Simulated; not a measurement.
# What r²SCAN and PBE0 cost for CH2BO2

CH2BO2 (SMILES [O-]B1CO1) has 6 atoms, and is taken here with a charge of −1 and with spin multiplicity 3, which need not be its ground state. A run at the PBE0/def2-TZVPD level (172 basis functions) finished in 36 s, on 1 thread of an Intel Xeon at 2.5 GHz (Skylake/Cascade Lake). Every run below took under a minute.

Neighbour distances: C–O 1.52 Å, B–O 1.29 to 1.43 Å, B–C 1.59 Å, C–H 1.11 Å. Single point, run with an electronic-structure code. Settings: def2-TZVPD (172 functions); unrestricted. PBE0 took 36 s on 1 thread of an Intel Xeon at 2.5 GHz (Skylake/Cascade Lake). Result: energy −214.39144 hartree.

Another geometry was used too. Neighbour distances: C–O 1.47 Å, B–O 1.26 to 1.40 Å, B–C 1.56 Å, C–H 1.10 Å. Single point, run with an electronic-structure code. Settings: def2-SVPD (102 functions); unrestricted; no search from other starts. r²SCAN-D4 took 11 s on 1 thread of an Intel Xeon at 2.5 GHz (Skylake/Cascade Lake). Result: energy −214.27908 hartree.

The PBE0/def2-TZVPD run was launched with `dft run input.yaml --threads 1 --pin off --max-ram 2610MiB --events-out events.jsonl --progress --plain --runs-dir runs`.

Times are wall-clock times, each measured once on a host shared with other jobs, which makes it rough. The times of the program are those of a development build of December 2026. Unless noted, its times include a search for a lower state from other starts. The results hold for the settings shown, and need not be converged.
